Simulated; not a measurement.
AlBSnH5O: results and run times by method

AlBSnH5O has 9 atoms, and is taken here as neutral and with spin multiplicity 2. A run at the r²SCAN-D4/def2-SVP level (97 basis functions) took 5.4 s, on 2 threads of an Arm Neoverse V2. Every run below took under ten seconds.

Neighbour distances include: Al–Sn 2.78 Å, Al–O 1.69 Å, B–O 1.30 Å, Sn–H 2.09 Å. Single points, computed with an electronic-structure code. Settings: unrestricted. Each one ran with 2 threads of an Arm Neoverse V2.

Method     Basis                    Energy (hartree)  Wall time  Notes
r²SCAN-D4  def2-SVP (97 functions)  −559.56988        5.4 s      no search from other starts; core potential
HF         STO-3G (51 functions)    −6303.18948       9.6 s

No cost ratio is given, since the runs differ in settings. ⟨S²⟩ of the unrestricted determinant reaches 1.35, against 0.75 for a pure spin state.

The r²SCAN-D4/def2-SVP run was launched with:
    dft run input.yaml --threads 2 --pin off --max-ram 4350MiB --events-out events.jsonl --progress --plain --runs-dir runs

Each time is the wall time of a single run on a host shared with other jobs, which makes it rough. The program was a development build of December 2026, and later builds may differ in speed. Unless noted, its times include a search for a lower state from other starts. Results belong to these settings; their convergence is not shown here.
